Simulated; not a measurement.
# How long does HSE06 take for KBr?

The system is a periodic cell of composition KBr. A run at the HSE06 level (64 atoms, 1×1×1 k mesh) took 31 s, on one NVIDIA GB300 GPU and 8 threads of an Arm Neoverse V2.

Cell: 64 atoms, space group P1, edges of 12.458 Å, angles of 90°, 30.21 Å³ per atom. Single points with forces, populations and analysis of states, run with an electronic-structure code. Settings: a 1×1×1 k mesh; no spin polarisation. Each run used one NVIDIA GB300 GPU and 8 threads of an Arm Neoverse V2.

| Method | Basis | Gap (eV) | Largest force (eV/Å) | Wall time | Notes |
| --- | --- | --- | --- | --- | --- |
| PBEsol | PAW, 420 eV | 4.38 | 1.999 | 4.0 s | also stress |
| r²SCAN | PAW, 500 eV | 5.20 | 2.220 | 6.5 s |  |
| HSE06 | PAW, 420 eV | 5.75 | 2.148 | 31 s |  |

No ratio to PBEsol is drawn for r²SCAN or HSE06, since the runs differ in settings. The gap is 1.37 eV wider with HSE06 than with PBEsol. The forces show that the atoms are well away from equilibrium.

Each time is the wall time of a single run on a shared host, where other jobs can slow it. Other jobs may have used the GPU too. The program was a development build of December 2026, and later builds may differ in speed. Gaps are read on the k mesh, which can miss the band edges. The results hold for the settings shown, and need not be converged.
